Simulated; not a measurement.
# CrAg2O4: results and run times by method

The system is a periodic cell of composition CrAg2O4. A run at the r²SCAN level (28 atoms, 4×4×6 k mesh) took 2.8 min, on 8 threads of an Intel Xeon Platinum 8488C (Sapphire Rapids). Every run below took under five minutes.

Cell: 28 atoms, space group Pnma, edges of 9.911, 6.872 and 5.486 Å, angles of 90°, 13.35 Å³ per atom. Single points, computed with an electronic-structure code. Settings: a 4×4×6 k mesh; no spin polarisation. Each run used 8 threads of an Intel Xeon Platinum 8488C (Sapphire Rapids).
- PBEsol (plane waves to 420 eV with PAW; started from an earlier run; also analysis of states): 24 s; gap 1.13 eV
- r²SCAN (plane waves to 500 eV with PAW; also forces, stress, bands on a path, DOS, populations and fields on a grid): 2.8 min; gap 1.27 eV, pressure 1.3 GPa, largest force 0.426 eV/Å

No cost ratio is given, since the runs differ in settings.

The r²SCAN run was launched with `dft run input.yaml --threads 8 --pin off --max-ram 22528MiB --backend cpu --events-out ev --progress --plain --runs-dir out`.

Each time is the wall time of a single run on a host shared with other jobs, which makes it rough. The program was a development build of December 2026, and later builds may differ in speed. Gaps are read on the k mesh, which can miss the band edges. Results belong to these settings; their convergence is not shown here.
